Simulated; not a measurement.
# Timings for RhPdZn2: PBE and r²SCAN

The system is a crystal of composition RhPdZn2. A relaxation of cell and atoms at the r²SCAN level (4 atoms, 14×14×14 k mesh) took 70 s, on 1 thread of an Intel Xeon 6975P-C (Granite Rapids). Every run below took under five minutes.

Starting cell: 4 atoms, space group Fm-3m, edges of 4.295 Å, angles of 60°, 14.01 Å³ per atom. Relaxations of cell and atoms, run with an electronic-structure code. Settings: a 14×14×14 k mesh; no spin polarisation.
- PBE (plane waves to 420 eV with PAW): 33 s on 1 thread of an Arm Neoverse V1; relaxed volume 14.02 Å³/atom, no gap
- r²SCAN (plane waves to 500 eV with PAW): 70 s on 1 thread of an Intel Xeon 6975P-C (Granite Rapids); relaxed volume 13.54 Å³/atom, no gap

No cost ratio is given, since the runs differ in hardware and settings.

The r²SCAN run was launched with `dft run input.yaml --threads 1 --pin off --max-ram 2560MiB --backend cpu --events-out ev --progress --plain --runs-dir out`.

Times are wall-clock times, each measured once on a host shared with other jobs, which makes it rough. The times of the program are those of a development build of December 2026. Results belong to these settings; their convergence is not shown here.
